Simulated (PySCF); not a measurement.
C6H5F2NO: results and run times by method

C6H5F2NO (SMILES [H]N=Cc1ccc(C(F)F)o1) has 15 atoms, and is taken here as neutral and with spin multiplicity 1. A TDDFT calculation at the PBE0/def2-SVPD level (249 basis functions) needed 40 s in PySCF, on 1 thread of an Arm Neoverse V2. Every run below took under a minute.

Neighbour distances include: C–F 1.36 Å, C–O 1.34 to 1.35 Å, C–N 1.26 Å, C–C 1.37 to 1.49 Å. TDDFT calculations with polarisability, computed with PySCF 2.14.0 (with in-house routines). Settings: def2-SVPD (249 functions); density fitting. Each run used 1 thread of an Arm Neoverse V2.

Method  Lowest singlet excitation (eV)  HOMO–LUMO gap (eV)  Wall time  Notes
OLYP    4.07                            3.58                23 s       6 singlets; Tamm–Dancoff; continuum solvent, chloroform
PBE0    4.41                            5.43                40 s       6 singlets and 2 triplets

No cost ratio is given, since the runs differ in settings.

Each time is the wall time of a single run on a shared host, where other jobs can slow it. Results belong to these settings; their convergence is not shown here.
